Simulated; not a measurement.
# Timings for C16H48Si7: PBE, PBE0 and more

C16H48Si7 (SMILES C[Si](C)(C)[Si](C)(C)[Si](C)(C)[Si](C)(C)[Si](C)(C)[Si](C)(C)[Si](C)(C)C) has 71 atoms, and is taken here as neutral and with spin multiplicity 1. A run at the PBE0-D4/def2-SVP level (590 basis functions) took 11 s, on one NVIDIA H100 GPU and 2 threads of an AMD EPYC 7R13 (Zen 3), building on an earlier run.

Neighbour distances: Si–Si 2.36 to 2.37 Å, Si–C 1.90 to 1.91 Å, C–H 1.11 Å. Single points, computed with an electronic-structure code. Settings: def2-SVP (590 functions); no search from other starts; density fitting; started from an earlier run. Each one ran with one NVIDIA H100 GPU and 2 threads of an AMD EPYC 7R13 (Zen 3).
- PBE-D4: 7.5 s; energy −2662.26194 hartree, HOMO–LUMO gap 4.35 eV
- r²SCAN-D4 (also forces): 16 s; energy −2663.61115 hartree, HOMO–LUMO gap 4.70 eV, dipole 0.06 D
- PBE0-D4: 11 s; energy −2662.62046 hartree, HOMO–LUMO gap 6.06 eV

No ratio to PBE-D4 is drawn for r²SCAN-D4 or PBE0-D4, because of different settings or a start from an earlier run.

The PBE0-D4 run was launched with `dft run in.yaml --threads 2 --pin off --events-out ev --progress --plain --max-ram 32768MiB --backend cuda --devices 0, --max-vram 18GiB`.

Each time is the wall time of a single run on a host shared with other jobs, which makes it rough. Other jobs may have used the GPU too. The program was a development build of December 2026, and later builds may differ in speed. Results belong to these settings; their convergence is not shown here.
